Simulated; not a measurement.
# Timings for C5H9F: r²SCAN, CCSD(T) and more

C5H9F (SMILES C=CC(C)(C)F) has 15 atoms, and is taken here as neutral and with spin multiplicity 1. A run at the CCSD(T)/def2-SVP level (129 basis functions) finished in 36 s, on 2 threads of an Arm Neoverse V1. Every run below took under a minute.

Neighbour distances: C–F 1.39 Å, C–C 1.33 to 1.52 Å, C–H 1.09 to 1.10 Å. Single points, run with an electronic-structure code. Hardware for each run: 2 threads of an Arm Neoverse V1.
- MP2 (def2-TZVPP, 312 functions; 6 frozen orbitals): 13 s; energy −295.21506 hartree, correlation energy −1.09582 hartree
- CCSD(T) (def2-SVP, 129 functions; 6 frozen orbitals): 36 s; energy −294.75351 hartree, correlation energy −0.97219 hartree

No cost ratio is given, since the runs differ in settings.

Another geometry was used too. Neighbour distances: C–F 1.39 Å, C–C 1.32 to 1.53 Å, C–H 1.08 to 1.09 Å. Single point, computed with an electronic-structure code. Settings: def2-SVP (129 functions); no search from other starts. r²SCAN-D4 took 2.5 s on 2 threads of an Arm Neoverse V1. Result: energy −295.38559 hartree, HOMO–LUMO gap 6.24 eV.

The CCSD(T)/def2-SVP run was launched with `dft run input.yaml --threads 2 --pin off --max-ram 5220MiB --events-out events.jsonl --progress --plain --runs-dir runs`.

Each time is the wall time of a single run on a host shared with other jobs, which makes it rough. The program was a development build of December 2026, and later builds may differ in speed. Unless noted, its times include a search for a lower state from other starts. The results hold for the settings shown, and need not be converged.
